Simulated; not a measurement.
# GeAs2 at 2 levels of theory: results, times and hardware

The system is a periodic cell of composition GeAs2. A run at the r²SCAN level (24 atoms, 2×2×6 k mesh) finished in 5.7 min, on 1 thread of an Arm Neoverse V1.

Cell: 24 atoms, space group Pbam, edges of 10.597, 15.272 and 3.736 Å, angles of 90°, 25.19 Å³ per atom. Single points with forces and stress, computed with an electronic-structure code. Settings: a 2×2×6 k mesh; no spin polarisation.

| Method | Basis | Gap (eV) | Pressure (GPa) | Largest force (eV/Å) | Wall time | Hardware |
| --- | --- | --- | --- | --- | --- | --- |
| PBE | PAW, 420 eV | 0.78 | 2.1 | 0.355 | 28 s | 4 threads, Intel Xeon 6975P-C (Granite Rapids) |
| r²SCAN | PAW, 500 eV | 1.07 | −0.1 | 0.055 | 5.7 min | 1 thread, Arm Neoverse V1 |

No cost ratio is given, since the runs differ in hardware and settings.

The r²SCAN run was launched with `dft run input.yaml --threads 1 --pin off --max-ram 3072MiB --backend cpu --events-out ev --progress --plain --runs-dir out`.

Times are wall-clock times, each measured once on a shared host, where other jobs can slow it. The program was a development build of December 2026, and later builds may differ in speed. Gaps are read on the k mesh, which can miss the band edges. The results hold for the settings shown, and need not be converged.
